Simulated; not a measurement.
# How long does r²SCAN take for GaAlSiH2O?

GaAlSiH2O has 6 atoms, and is taken here as neutral and with spin multiplicity 1. A run at the r²SCAN-D4/def2-SVP level (92 basis functions) finished in 1.9 s, on 2 threads of an Arm Neoverse V1. Every run below took under ten seconds.

Neighbour distances include: Ga–O 1.80 Å, Al–Si 2.38 Å, Al–O 1.70 Å, Si–H 1.53 Å. Single points, run with an electronic-structure code. Each run used 2 threads of an Arm Neoverse V1.

| Method | Basis | Energy (hartree) | Wall time | Notes |
| --- | --- | --- | --- | --- |
| r²SCAN-D4 | def2-SVP (92 functions) | −2532.63497 | 1.9 s | no search from other starts |
| HF | STO-3G (43 functions) | −2500.43538 | 1.6 s |  |

No cost ratio is given, since the runs differ in settings.

The r²SCAN-D4/def2-SVP run was launched with `dft run input.yaml --threads 2 --pin off --max-ram 4350MiB --events-out events.jsonl --progress --plain --runs-dir runs`.

Each time is the wall time of a single run on a shared host, where other jobs can slow it. The times of the program are those of a development build of December 2026. Unless noted, its times include a search for a lower state from other starts. Results belong to these settings; their convergence is not shown here.
